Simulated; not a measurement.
# CH2Mg at 17 levels of theory: results, times and hardware

CH2Mg has 4 atoms, and is taken here as neutral and with spin multiplicity 3, which need not be its ground state. A run at the CCSD(T)/def2-QZVPP level (180 basis functions) finished in 7.0 s, on 4 threads of an Arm Neoverse V1.

Neighbour distances: Mg–C 2.01 Å, Mg–H 1.70 Å, C–H 1.09 Å. The geometry need not be a minimum. Single points, run with an electronic-structure code.

| Method | Basis | Energy (hartree) | Correlation energy (hartree) | Wall time | Hardware | Notes |
| --- | --- | --- | --- | --- | --- | --- |
| BLYP | 6-31G (26 functions) | −239.19022 | – | 0.78 s | 1 thread, Arm Neoverse V1 | unrestricted |
| PBE | 6-31G (26 functions) | −239.01842 | – | 0.78 s | 1 thread, Arm Neoverse V1 | unrestricted |
| B97M-V | 6-31G (26 functions) | −239.16908 | – | 3.6 s | 1 thread, Arm Neoverse V1 | unrestricted |
| r²SCAN | 6-31G (26 functions) | −239.15556 | – | 1.9 s | 1 thread, Arm Neoverse V1 | unrestricted |
| HF | 6-31G (26 functions) | −238.50463 | – | 0.18 s | 1 thread, Arm Neoverse V1 | unrestricted |
| B3LYP | 6-31G (26 functions) | −239.23072 | – | 1.0 s | 1 thread, Arm Neoverse V1 | unrestricted |
| PBE0 | 6-31G (26 functions) | −239.04762 | – | 0.84 s | 1 thread, Arm Neoverse V1 | unrestricted |
| ωB97M-V | 6-31G (26 functions) | −239.16868 | – | 5.5 s | 1 thread, Arm Neoverse V1 | unrestricted |
| B2PLYP | 6-31G (26 functions) | −239.02539 | – | 0.93 s | 1 thread, Arm Neoverse V1 | 6 frozen orbitals; unrestricted |
| MP2 | 6-31G (26 functions) | −238.57504 | −0.07041 | 0.21 s | 1 thread, Arm Neoverse V1 | 2 frozen orbitals; unrestricted |
| RPA@PBE | 6-31G (26 functions) | −238.64895 | −0.15723 | 1.1 s | 1 thread, Arm Neoverse V1 | 6 frozen orbitals; unrestricted |
| SC-NEVPT2(4,4) | 6-31G (26 functions) | −238.57329 | – | 0.36 s | 1 thread, Arm Neoverse V1 | frozen core; restricted open-shell |
| CCSD(T) | 6-31G (26 functions) | −238.59432 | −0.08969 | 0.39 s | 1 thread, Arm Neoverse V1 | 6 frozen orbitals; unrestricted |
| CCSD(T) | def2-QZVPP (180 functions) | −238.75215 | −0.19303 | 7.0 s | 4 threads, Arm Neoverse V1 | 6 frozen orbitals; unrestricted |
| CCSDT | 6-31G (26 functions) | −238.59773 | −0.09310 | 6.5 s | 1 thread, Arm Neoverse V1 | 2 frozen orbitals; unrestricted; no search from other starts |
| CCSDT(Q) | 6-31G (26 functions) | −238.59490 | −0.09027 | 2.5 s | 1 thread, Arm Neoverse V1 | 6 frozen orbitals; unrestricted |
| CCSDTQ | 6-31G (26 functions) | −238.59489 | −0.09617 | 84 s | 1 thread, Intel Xeon at 2.5 GHz | 6 frozen orbitals; restricted open-shell |
| full CI | 6-31G (26 functions) | −238.59489 | – | 97 s | 1 thread, Arm Neoverse V1 | 6 frozen orbitals; restricted open-shell |

No ratio to PBE/6-31G is drawn for the higher levels, because of different hardware or settings or searches for a lower state. CCSDT(Q)/6-31G lies 0.58 millihartree below CCSD(T)/6-31G.

The CCSD(T)/def2-QZVPP run was launched with `dft run in.yaml --threads 4 --pin off --events-out ev --progress --plain --max-ram 9574MiB`.

Times are wall-clock times, each measured once on a shared host, where other jobs can slow it. The program was a development build of December 2026, and later builds may differ in speed. Unless noted, its times include a search for a lower state from other starts. Results belong to these settings; their convergence is not shown here.
